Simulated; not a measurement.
# The cost of calculations on C5H4ClN

C5H4ClN (SMILES C=C1C(=N)C=C1Cl) has 11 atoms, and is taken here as neutral and with spin multiplicity 1. A run at the r²SCAN-D4/def2-SVP level (122 basis functions) needed 3.6 s, on 2 threads of an Intel Xeon at 2.7 GHz. Every run below took under ten seconds.

Neighbour distances include: C–Cl 1.69 Å, C–N 1.25 Å, C–C 1.32 to 1.52 Å, N–H 1.02 Å. Single points, computed with an electronic-structure code. Each one ran with 2 threads of an Intel Xeon at 2.7 GHz.

| Method | Basis | Energy (hartree) | Wall time | Notes |
| --- | --- | --- | --- | --- |
| r²SCAN-D4 | def2-SVP (122 functions) | −707.29712 | 3.6 s | no search from other starts |
| HF | STO-3G (43 functions) | −697.51700 | 0.45 s |  |

No ratio is drawn from the two times, since the runs differ in settings.

The r²SCAN-D4/def2-SVP run was launched with `dft run input.yaml --threads 2 --pin off --max-ram 4350MiB --events-out events.jsonl --progress --plain --runs-dir runs`.

Times are wall-clock times, each measured once on a host shared with other jobs, which makes it rough. The program was a development build of December 2026, and later builds may differ in speed. Unless noted, its times include a search for a lower state from other starts. The results hold for the settings shown, and need not be converged.
